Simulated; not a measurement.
Timings for Mg3Ti: PBE and r²SCAN

The system is a crystal of composition Mg3Ti. A relaxation of cell and atoms at the r²SCAN level (4 atoms, 6×6×4 k mesh) needed 40 s, on 1 thread of a virtual AMD Turin (Zen 5). Every run below took under a minute.

Starting cell: 4 atoms, space group P6/mmm, edges of 4.562, 4.562 and 4.815 Å, angles of 90°, 90° and 120°, 21.70 Å³ per atom. Relaxations of cell and atoms, run with an electronic-structure code. Settings: a 6×6×4 k mesh; no spin polarisation.

Method  Basis        Relaxed volume (Å³/atom)  Gap (eV)  Wall time  Hardware
PBE     PAW, 420 eV  32.05                     none      22 s       1 thread, Intel Xeon Platinum 8488C (Sapphire Rapids)
r²SCAN  PAW, 500 eV  32.13                     none      40 s       1 thread, virtual AMD Turin (Zen 5)

No ratio is drawn from the two times, since the runs differ in hardware and settings.

The r²SCAN run was launched with:
    dft run input.yaml --threads 1 --pin off --max-ram 3072MiB --backend cpu --events-out ev --progress --plain --runs-dir out

Each time is the wall time of a single run on a host shared with other jobs, which makes it rough. The times of the program are those of a development build of December 2026. The results hold for the settings shown, and need not be converged.
